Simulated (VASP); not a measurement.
# How long does r²SCAN take for Cd4Se?

The system is a crystal of composition Cd4Se. A run at the r²SCAN level (10 atoms, 6×6×6 k mesh) finished in 29 min in VASP, with 1 MPI rank on an AMD EPYC (Zen 5).

Cell: 10 atoms, space group P4/nbm, edges of 5.958, 5.958 and 6.940 Å, angles of 90°, 24.63 Å³ per atom. Single points with forces and stress, run with VASP 6.6.1. Settings: a 6×6×6 k mesh; no spin polarisation. Hardware for each run: 1 MPI rank on an AMD EPYC (Zen 5).
- PBE (plane waves to 520 eV with PAW (Cd, Se)): 7.2 min; no gap, pressure 0.2 GPa, largest force 0.006 eV/Å
- r²SCAN (plane waves to 550 eV with PAW (Cd, Se)): 29 min; no gap, pressure −1.5 GPa, largest force 0.027 eV/Å

No ratio is drawn from the two times, since the runs differ in settings. The time of r²SCAN includes a first step with PBE, which took 7.4 min.

Each step of the r²SCAN run was launched with `mpirun -np 1 vasp_std > vasp.out`.

Each time is the wall time of a single run on a shared host, where other jobs can slow it. Results belong to these settings; their convergence is not shown here.
